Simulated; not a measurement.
# What LDA and CCSD(T) cost for C2H6OSi2

C2H6OSi2 (SMILES C#CO[SiH2][SiH3]) has 11 atoms, and is taken here as neutral and with spin multiplicity 1. A run at the CCSD(T)/def2-TZVPP level (261 basis functions) needed 2.4 min, on 4 threads of an Arm Neoverse V1. Every run below took under five minutes.

Neighbour distances include: Si–Si 2.34 Å, Si–O 1.69 Å, C–O 1.29 Å, C–C 1.20 Å. Single points, run with an electronic-structure code. Hardware for each run: 4 threads of an Arm Neoverse V1.

| Method | Basis | Energy (hartree) | Correlation energy (hartree) | HOMO–LUMO gap (eV) | Dipole (D) | Wall time | Notes |
| --- | --- | --- | --- | --- | --- | --- | --- |
| LDA | def2-TZVPP (261 functions) | −730.43665 | – | 4.27 | – | 1.4 s |  |
| revPBE-D4 | def2-TZVPP (261 functions) | −733.90231 | – | 4.35 | – | 2.1 s |  |
| B97M-V | def2-TZVPP (261 functions) | −733.87631 | – | 4.69 | – | 10 s |  |
| r²SCAN-D4 | def2-TZVPP (261 functions) | −733.90717 | – | 4.83 | 1.65 | 5.5 s | also forces |
| HSE06-D4 | def2-TZVPP (261 functions) | −733.60538 | – | 5.67 | – | 3.6 s |  |
| LC-ωPBE | def2-TZVPP (261 functions) | −733.75590 | – | 11.41 | – | 2.8 s |  |
| PBE0-D4 | def2-TZVPP (261 functions) | −733.62726 | – | 6.45 | – | 3.3 s |  |
| B2PLYP | def2-TZVPP (261 functions) | −733.68632 | – | – | – | 6.0 s | 13 frozen orbitals |
| MP2 | def2-QZVPP (491 functions) | −732.84855 | −0.83626 | – | – | 23 s | 13 frozen orbitals |
| RPA@PBE | def2-TZVPP (261 functions) | −733.24683 | −1.32605 | – | – | 5.5 s | 13 frozen orbitals |
| CCSD(T) | def2-TZVPP (261 functions) | −732.84950 | −0.86214 | – | – | 2.4 min | 13 frozen orbitals |

With matching settings and hardware, B2PLYP/def2-TZVPP took about 4.5 times as long as LDA/def2-TZVPP, RPA@PBE/def2-TZVPP about 4.1 times and CCSD(T)/def2-TZVPP about 110 times. No ratio to LDA/def2-TZVPP is drawn for r²SCAN-D4/def2-TZVPP or MP2/def2-QZVPP, since the runs differ in settings.

The CCSD(T)/def2-TZVPP run was launched with `dft run in.yaml --threads 4 --pin off --events-out ev --progress --plain --max-ram 10444MiB`.

Each time is the wall time of a single run on a shared host, where other jobs can slow it. The times of the program are those of a development build of December 2026. Unless noted, its times include a search for a lower state from other starts. The results hold for the settings shown, and need not be converged.
